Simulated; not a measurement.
# What PBE and PBE0 cost for C2H3FS2

C2H3FS2 has 8 atoms, and is taken here as neutral and with spin multiplicity 1. A geometry optimisation at the PBE0/6-31G level (59 basis functions) took 49 s, on 1 thread of an Arm Neoverse N1. Every run below took under a minute.

Neighbour distances at the start: S–S 2.52 Å, C–S 1.80 to 1.85 Å, C–F 1.34 Å, C–H 1.05 to 1.11 Å. Geometry optimisations, computed with an electronic-structure code.
- PBE-D4 (def2-SVP, 93 functions): 12 s on 2 threads of an Intel Xeon 6975P-C (Granite Rapids); energy −973.29610 hartree, dipole 1.50 D
- HF (def2-SVP, 93 functions; no search from other starts): 12 s on 1 thread of an AMD EPYC 7B13 (Zen 3); energy −971.54262 hartree, dipole 1.94 D
- PBE0 (6-31G, 59 functions): 49 s on 1 thread of an Arm Neoverse N1; energy −973.60540 hartree, dipole 2.13 D

No ratio to PBE-D4/def2-SVP is drawn for PBE0/6-31G, since the runs differ in hardware and settings.

The PBE0/6-31G run was launched with `dft run input.yaml --threads 1 --pin off --max-ram 2048MiB --backend cpu --events-out ev --progress --plain --runs-dir out`.

Each time is the wall time of a single run on a host shared with other jobs, which makes it rough. The program was a development build of December 2026, and later builds may differ in speed. Unless noted, its times include a search for a lower state from other starts. The results hold for the settings shown, and need not be converged.
